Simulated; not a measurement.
# Na2Li: results and run times by method

Na2Li has 3 atoms, and is taken here with a charge of +1 and with spin multiplicity 1. A run at the CCSD(T)/def2-TZVPP level (83 basis functions) needed 0.90 s, on 4 threads of an Arm Neoverse V1, building on an earlier run. Every run below took under ten seconds.

Neighbour distances: Na–Na 3.31 Å, Na–Li 2.99 Å. Single points, run with an electronic-structure code. Each run used 4 threads of an Arm Neoverse V1.

| Method | Basis | Energy (hartree) | Correlation energy (hartree) | HOMO–LUMO gap (eV) | Wall time | Notes |
| --- | --- | --- | --- | --- | --- | --- |
| PBE | def2-TZVP (78 functions) | −331.67192 | – | 1.71 | 0.45 s | no search from other starts; started from an earlier run |
| r²SCAN | def2-TZVP (78 functions) | −331.85603 | – | 1.98 | 1.1 s | no search from other starts; started from an earlier run |
| PBE0 | def2-TZVP (78 functions) | −331.70549 | – | 2.79 | 0.50 s |  |
| CCSD(T) | def2-TZVPP (83 functions) | −331.40834 | −0.40478 | – | 0.90 s | 2 frozen orbitals; no search from other starts; started from an earlier run |

No ratio to PBE/def2-TZVP is drawn for r²SCAN/def2-TZVP, PBE0/def2-TZVP or CCSD(T)/def2-TZVPP, because of different settings or a start from an earlier run.

The CCSD(T)/def2-TZVPP run was launched with `dft run in.yaml --threads 4 --pin off --events-out ev --progress --plain --max-ram 3916MiB`.

Each time is the wall time of a single run on a shared host, where other jobs can slow it. The times of the program are those of a development build of December 2026. Unless noted, its times include a search for a lower state from other starts. The results hold for the settings shown, and need not be converged.
